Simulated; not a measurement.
# How long does CCSD(T) take for NbH3O4?

NbH3O4 (SMILES [O]=[Nb]([OH])([OH])[OH]) has 8 atoms, and is taken here as neutral and with spin multiplicity 1. A run at the CCSD(T)/def2-TZVPP level (222 basis functions) finished in 3.3 min, on 4 threads of an Arm Neoverse V2. Every run below took under five minutes.

Neighbour distances: Nb–O 1.70 to 1.90 Å, O–H 0.96 Å. Single points, computed with an electronic-structure code. Settings: core potential. Hardware for each run: 4 threads of an Arm Neoverse V2.

| Method | Basis | Energy (hartree) | Correlation energy (hartree) | HOMO–LUMO gap (eV) | Dipole (D) | Wall time | Notes |
| --- | --- | --- | --- | --- | --- | --- | --- |
| BLYP-D4 | def2-TZVPP (222 functions) | −360.03402 | – | 6.05 | – | 1.9 s |  |
| revPBE-D4 | def2-TZVPP (222 functions) | −360.04721 | – | 6.06 | – | 1.7 s |  |
| B97M-V | def2-TZVPP (222 functions) | −359.98477 | – | 6.73 | – | 8.0 s |  |
| r²SCAN-D4 | def2-TZVPP (222 functions) | −359.96695 | – | 6.61 | 0.43 | 4.2 s | also forces |
| BHLYP-D4 | def2-TZVPP (222 functions) | −359.80144 | – | 11.12 | – | 2.4 s |  |
| HSE06-D4 | def2-TZVPP (222 functions) | −359.72245 | – | 7.83 | – | 2.5 s |  |
| PBE0-D4 | def2-TZVPP (222 functions) | −359.73659 | – | 8.62 | – | 2.3 s |  |
| PBE-QIDH | def2-TZVPP (222 functions) | −359.63436 | – | – | – | 4.8 s | 4 frozen orbitals |
| MP2 | def2-QZVPP (399 functions) | −359.50997 | −1.56717 | – | – | 13 s | 4 frozen orbitals |
| RPA@PBE | def2-TZVPP (222 functions) | −359.93704 | −2.10217 | – | – | 4.9 s | 4 frozen orbitals |
| CCSD(T) | def2-TZVPP (222 functions) | −359.39861 | −1.47410 | – | – | 3.3 min | 4 frozen orbitals |

With matching settings and hardware, PBE-QIDH/def2-TZVPP took about 2.4 times as long as BLYP-D4/def2-TZVPP, RPA@PBE/def2-TZVPP about 2.5 times and CCSD(T)/def2-TZVPP about 100 times. No ratio to BLYP-D4/def2-TZVPP is drawn for r²SCAN-D4/def2-TZVPP or MP2/def2-QZVPP, since the runs differ in settings.

The CCSD(T)/def2-TZVPP run was launched with `dft run in.yaml --threads 4 --pin off --events-out ev --progress --plain --max-ram 10444MiB`.

Each time is the wall time of a single run on a shared host, where other jobs can slow it. The program was a development build of December 2026, and later builds may differ in speed. Unless noted, its times include a search for a lower state from other starts. The results hold for the settings shown, and need not be converged.
